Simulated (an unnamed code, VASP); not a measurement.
Mo2Se3S at 2 levels of theory: results, times and hardware

The system is a crystal of composition Mo2Se3S. A relaxation of cell and atoms at the r²SCAN+rVV10 level (6 atoms, 6×6×4 k mesh) needed 64 min in VASP, with 1 MPI rank on an Intel Xeon (Emerald Rapids).

Starting cell: 6 atoms, space group P-3m1, edges of 4.328, 4.328 and 6.712 Å, angles of 90°, 90° and 120°, 18.15 Å³ per atom. Relaxation of cell and atoms, computed with VASP 6.6.1. Settings: plane waves to 550 eV with PAW (Mo_sv, S, Se); a 6×6×4 k mesh; no spin polarisation. r²SCAN+rVV10 took 64 min with 1 MPI rank on an Intel Xeon (Emerald Rapids). Result: relaxed volume 18.92 Å³/atom, no gap.

The time of r²SCAN+rVV10 includes a first relaxation with PBE, which took 9.8 min.

Starting cell: 6 atoms, space group P1, edges of 4.343, 4.247 and 6.780 Å, angles of 90.3°, 89.4° and 118.8°, 18.26 Å³ per atom. Relaxation of cell and atoms, run with the unnamed code. Settings: plane waves to 420 eV with PAW; a 6×6×4 k mesh; no spin polarisation; PBEsol. Result: relaxed volume 20.24 Å³/atom, no gap.

Each step of the r²SCAN+rVV10 run was launched with:
    mpirun -np 1 vasp_std > vasp.out

Each time is the wall time of a single run on a host shared with other jobs, which makes it rough. The unnamed code was a development build of December 2026. The results hold for the settings shown, and need not be converged.
